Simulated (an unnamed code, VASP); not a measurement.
What r²SCAN cost for MgPrNi4

The system is a crystal of composition MgPrNi4. A run at the r²SCAN level (6 atoms, 8×8×8 k mesh) took 20 s in the unnamed code, on 4 threads of an Arm Neoverse V2.

Starting cell: 6 atoms, space group F-43m, edges of 4.984 Å, angles of 60°, 14.59 Å³ per atom. Relaxation of cell and atoms, run with VASP 6.6.1. Further output: populations. Settings: plane waves to 600 eV with PAW (Mg, Ni, Pr); a 7×7×7 k mesh; spin-polarised; PBEsol. Result: relaxed volume 13.70 Å³/atom, no gap.

A busy host probably lengthened the run of PBEsol.

Another cell: 6 atoms, space group F-43m, edges of 4.940 Å, angles of 60°, 14.20 Å³ per atom. Single point with forces and stress, run with the unnamed code. Settings: plane waves to 500 eV with PAW; an 8×8×8 k mesh; no spin polarisation. r²SCAN took 20 s on 4 threads of an Arm Neoverse V2. Result: no gap, pressure −3.1 GPa, largest force 0.057 eV/Å.

The r²SCAN run was launched with:
    dft run input.yaml --threads 4 --pin off --max-ram 7168MiB --backend cpu --events-out ev --progress --plain --runs-dir out

Times are wall-clock times, each measured once on a host shared with other jobs, which makes it rough. The times of the unnamed code are those of a development build of December 2026. Some runs may not have reached the lowest state. Results belong to these settings; their convergence is not shown here.
